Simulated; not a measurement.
# What BLYP and CCSD(T) cost for CH7N3S

CH7N3S (SMILES NC(N)(N)S) has 12 atoms, and is taken here as neutral and with spin multiplicity 1. A run at the CCSD(T)/def2-TZVPP level (264 basis functions) needed 5.6 min, on 4 threads of an Arm Neoverse N1. Every run below took under ten minutes.

Neighbour distances: C–S 1.87 Å, C–N 1.43 to 1.45 Å, S–H 1.34 Å, N–H 1.01 Å. Single points, run with an electronic-structure code. Each run used 4 threads of an Arm Neoverse N1.

| Method | Basis | Energy (hartree) | Correlation energy (hartree) | HOMO–LUMO gap (eV) | Dipole (D) | Wall time | Notes |
| --- | --- | --- | --- | --- | --- | --- | --- |
| BLYP-D4 | def2-TZVPP (264 functions) | −604.80653 | – | 4.79 | – | 3.6 s |  |
| revPBE-D4 | def2-TZVPP (264 functions) | −604.76367 | – | 4.90 | – | 3.6 s |  |
| B97M-V | def2-TZVPP (264 functions) | −604.73815 | – | 5.48 | – | 15 s |  |
| r²SCAN-D4 | def2-TZVPP (264 functions) | −604.72827 | – | 5.48 | 1.99 | 8.5 s | also forces |
| HSE06-D4 | def2-TZVPP (264 functions) | −604.48283 | – | 6.33 | – | 5.5 s |  |
| PBE0-D4 | def2-TZVPP (264 functions) | −604.50168 | – | 7.11 | – | 5.5 s |  |
| ωB97X-V | def2-TZVPP (264 functions) | −604.74555 | – | 11.52 | – | 14 s |  |
| B2PLYP | def2-TZVPP (264 functions) | −604.57276 | – | – | – | 11 s | 9 frozen orbitals |
| MP2 | def2-QZVPP (508 functions) | −604.00561 | −1.07042 | – | – | 44 s | 9 frozen orbitals |
| RPA@PBE | def2-TZVPP (264 functions) | −604.45649 | −1.59782 | – | – | 10 s | 9 frozen orbitals |
| CCSD(T) | def2-TZVPP (264 functions) | −603.99455 | −1.08060 | – | – | 5.6 min | 9 frozen orbitals |

On like hardware and at like settings, B2PLYP/def2-TZVPP took about 2.9 times as long as BLYP-D4/def2-TZVPP, RPA@PBE/def2-TZVPP about 2.8 times and CCSD(T)/def2-TZVPP about 93 times. No ratio to BLYP-D4/def2-TZVPP is drawn for r²SCAN-D4/def2-TZVPP or MP2/def2-QZVPP, since the runs differ in settings.

The CCSD(T)/def2-TZVPP run was launched with `dft run in.yaml --threads 4 --pin off --events-out ev --progress --plain --max-ram 10444MiB`.

Times are wall-clock times, each measured once on a host shared with other jobs, which makes it rough. The times of the program are those of a development build of December 2026. Unless noted, its times include a search for a lower state from other starts. Results belong to these settings; their convergence is not shown here.
